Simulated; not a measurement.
# Timings for C4H7GeNS: r²SCAN, CCSD(T) and more

C4H7GeNS (SMILES Nc1cc[c]([GeH3])s1) has 14 atoms, and is taken here as neutral and with spin multiplicity 1. A run at the CCSD(T)/def2-SVP level (155 basis functions) needed 2.1 min, on 2 threads of an Intel Xeon at 2.5 GHz (Skylake/Cascade Lake).

Neighbour distances include: Ge–C 1.93 Å, C–S 1.75 Å, C–N 1.38 Å, C–C 1.38 to 1.43 Å. Single points, run with an electronic-structure code. Hardware for each run: 2 threads of an Intel Xeon at 2.5 GHz (Skylake/Cascade Lake).
- MP2 (def2-TZVPP, 343 functions; 19 frozen orbitals): 60 s; energy −2684.24039 hartree, correlation energy −1.28401 hartree
- CCSD(T) (def2-SVP, 155 functions; 19 frozen orbitals): 2.1 min; energy −2683.46539 hartree, correlation energy −1.14734 hartree

No ratio is drawn from the two times, since the runs differ in settings.

Another geometry was used too. Neighbour distances include: Ge–C 1.92 Å, C–S 1.74 Å, C–N 1.38 Å, C–C 1.36 to 1.41 Å. Single point, computed with an electronic-structure code. Settings: def2-SVP (155 functions); no search from other starts. r²SCAN-D4 took 7.8 s on 2 threads of an Intel Xeon at 2.5 GHz (Skylake/Cascade Lake). Result: energy −2685.87335 hartree, HOMO–LUMO gap 4.10 eV.

The CCSD(T)/def2-SVP run was launched with `dft run input.yaml --threads 2 --pin off --max-ram 5220MiB --events-out events.jsonl --progress --plain --runs-dir runs`.

Each time is the wall time of a single run on a shared host, where other jobs can slow it. The program was a development build of December 2026, and later builds may differ in speed. Unless noted, its times include a search for a lower state from other starts. Results belong to these settings; their convergence is not shown here.
